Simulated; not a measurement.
# What HF and r²SCAN cost for GaAlSiH5OF

GaAlSiH5OF has 10 atoms, and is taken here as neutral and with spin multiplicity 1. A run at the r²SCAN-D4/def2-SVP level (121 basis functions) finished in 2.9 s, on 2 threads of an Intel Xeon Platinum 8375C (Ice Lake). Every run below took under ten seconds.

Neighbour distances include: Ga–Al 2.68 Å, Si–F 1.66 Å, Si–O 1.60 Å, Al–O 1.70 Å. Single points, computed with an electronic-structure code. Each one ran with 2 threads of an Intel Xeon Platinum 8375C (Ice Lake).
- r²SCAN-D4 (def2-SVP, 121 functions; no search from other starts): 2.9 s; energy −2634.27585 hartree, HOMO–LUMO gap 3.39 eV
- HF (STO-3G, 51 functions): 3.3 s; energy −2600.28549 hartree

No ratio is drawn from the two times, since the runs differ in settings.

The r²SCAN-D4/def2-SVP run was launched with `dft run input.yaml --threads 2 --pin off --max-ram 4350MiB --events-out events.jsonl --progress --plain --runs-dir runs`.

Times are wall-clock times, each measured once on a host shared with other jobs, which makes it rough. The program was a development build of December 2026, and later builds may differ in speed. Unless noted, its times include a search for a lower state from other starts. The results hold for the settings shown, and need not be converged.
